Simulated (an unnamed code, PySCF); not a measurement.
# C5H10N2 at 3 levels of theory: results, times and hardware

C5H10N2 (SMILES CC1=NN(C)CC1) has 17 atoms, and is taken here as neutral and with spin multiplicity 1.

Neighbour distances: N–N 1.36 Å, C–N 1.27 to 1.47 Å, C–C 1.48 to 1.53 Å, C–H 1.09 to 1.10 Å. Single points, run with the unnamed code. Hardware for each run: 4 threads of an Arm Neoverse V2.
- r²SCAN-D4 (def2-SVP, 148 functions; no search from other starts): 1.6 s; energy −305.61091 hartree
- HF (STO-3G, 45 functions): 0.16 s; energy −300.31883 hartree

No cost ratio is given, since the runs differ in settings.

Neighbour distances: N–N 1.36 Å, C–N 1.27 to 1.47 Å, C–C 1.48 to 1.53 Å, C–H 1.09 to 1.10 Å. NMR calculation with field gradients and fields on a grid, run with PySCF 2.14.0 (with in-house routines). Settings: pcSseg-1 (169 functions); density fitting; PBE0. Result: mean C shielding 126.6 ppm, mean H shielding 29.11 ppm, HOMO–LUMO gap 6.18 eV.

The r²SCAN-D4/def2-SVP run was launched with `dft run input.yaml --threads 4 --pin off --max-ram 7830MiB --events-out events.jsonl --progress --plain --runs-dir runs`.

Each time is the wall time of a single run on a host shared with other jobs, which makes it rough. The times of the unnamed code are those of a development build of December 2026. Unless noted, its times include a search for a lower state from other starts. Results belong to these settings; their convergence is not shown here.
